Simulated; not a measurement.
Timings for Si53Te: PBE, HSE06 and more

The system is a supercell of composition Si53Te. A run at the HSE06 level (54 atoms, 1×1×1 shifted k mesh) needed 22 s, on one NVIDIA H100 GPU and 4 threads of an AMD EPYC 7R13 (Zen 3), building on an earlier run. Every run below took under a minute.

Cell: 54 atoms, edges of 11.603 Å, angles of 60°, 20.46 Å³ per atom. Single points with forces, run with an electronic-structure code. Settings: no spin polarisation. Hardware for each run: one NVIDIA H100 GPU and 4 threads of an AMD EPYC 7R13 (Zen 3).

Method  Basis                         k mesh         Gap (eV)  Largest force (eV/Å)  Wall time  Notes
PBE     PAW (an earlier set), 420 eV  2×2×2 shifted  0.20      0.025                 17 s       started from an earlier run; also populations and analysis of states
r²SCAN  PAW (an earlier set), 500 eV  2×2×2 shifted  0.20      0.047                 7.4 s
HSE06   PAW (an earlier set), 420 eV  1×1×1 shifted  –         0.418                 22 s       started from an earlier run; also populations and analysis of states

No ratio to PBE is drawn for r²SCAN or HSE06, since the runs differ in settings. At one k point in this cell, the results of HSE06 may be off.

Times are wall-clock times, each measured once on a host shared with other jobs, which makes it rough. Other jobs may have used the GPU too. The program was a development build of December 2026, and later builds may differ in speed. Gaps lie between the cell's highest filled and lowest empty level on the k mesh. The results hold for the settings shown, and need not be converged.
